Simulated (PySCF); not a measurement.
# How long does HSE06 take for C4HClFN?

C4HClFN (SMILES N#CC1=C(Cl)C1F) has 8 atoms, and is taken here as neutral and with spin multiplicity 1. An NMR calculation at the HSE06 level (185 basis functions) finished in 45 s in PySCF, on 1 thread of an Arm Neoverse V1.

Neighbour distances include: C–Cl 1.66 Å, C–F 1.37 Å, C–N 1.15 Å, C–C 1.32 to 1.51 Å. NMR calculations, run with PySCF 2.14.0 (with in-house routines). Settings: density fitting. Hardware for each run: 1 thread of an Arm Neoverse V1.

| Method | Basis | Mean C shielding (ppm) | Mean H shielding (ppm) | HOMO–LUMO gap (eV) | Wall time | Notes |
| --- | --- | --- | --- | --- | --- | --- |
| HSE06 | Sadlej pVTZ (185 functions) | 87.8 | 26.35 | 5.46 | 45 s |  |
| PBE0 | pcSseg-1 (131 functions) | 75.6 | 26.54 | 6.27 | 12 s | also field gradients |

No ratio is drawn from the two times, since the runs differ in settings.

Times are wall-clock times, each measured once on a host shared with other jobs, which makes it rough. The results hold for the settings shown, and need not be converged.
